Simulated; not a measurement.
# TiZn95O96: results and run times by method

The system is a supercell of composition TiZn95O96. A run at the HSE06 level (192 atoms, 1×1×1 shifted k mesh) finished in 6.9 min, on one NVIDIA GB300 GPU and 8 threads of an Arm Neoverse V2. Every run below took under ten minutes.

Cell: 192 atoms, edges of 12.920, 16.783 and 10.429 Å, angles of 90°, 11.78 Å³ per atom. Single point with forces, populations and analysis of states, computed with an electronic-structure code. Settings: plane waves to 420 eV with PAW; a 1×1×1 shifted k mesh; no spin polarisation; symmetry off. HSE06 took 6.9 min on one NVIDIA GB300 GPU and 8 threads of an Arm Neoverse V2. Result: gap 0.71 eV, largest force 0.414 eV/Å.

At one k point in this cell, the results of HSE06 may be off.

Starting cell: 192 atoms, edges of 12.920, 16.783 and 10.429 Å, angles of 90°, 11.78 Å³ per atom. Its atoms' positions may differ from those above. Relaxation of the atoms, computed with an electronic-structure code. Further output: populations. Settings: plane waves to 420 eV with PAW; a 1×1×1 shifted k mesh; no spin polarisation; symmetry off. PBEsol took 33 s on one NVIDIA GB300 GPU and 8 threads of an Arm Neoverse V2. Result: gap 0.61 eV.

The HSE06 run was launched with `dft run in.yaml --threads 8 --pin off --max-ram 118750MiB --runs-dir r --events-out ev --progress --plain --backend cuda --devices 0,`.

Each time is the wall time of a single run on a shared host, where other jobs can slow it. Other jobs may have used the GPU too. The times of the program are those of a development build of December 2026. Gaps lie between the cell's highest filled and lowest empty level on the k mesh. Results belong to these settings; their convergence is not shown here.
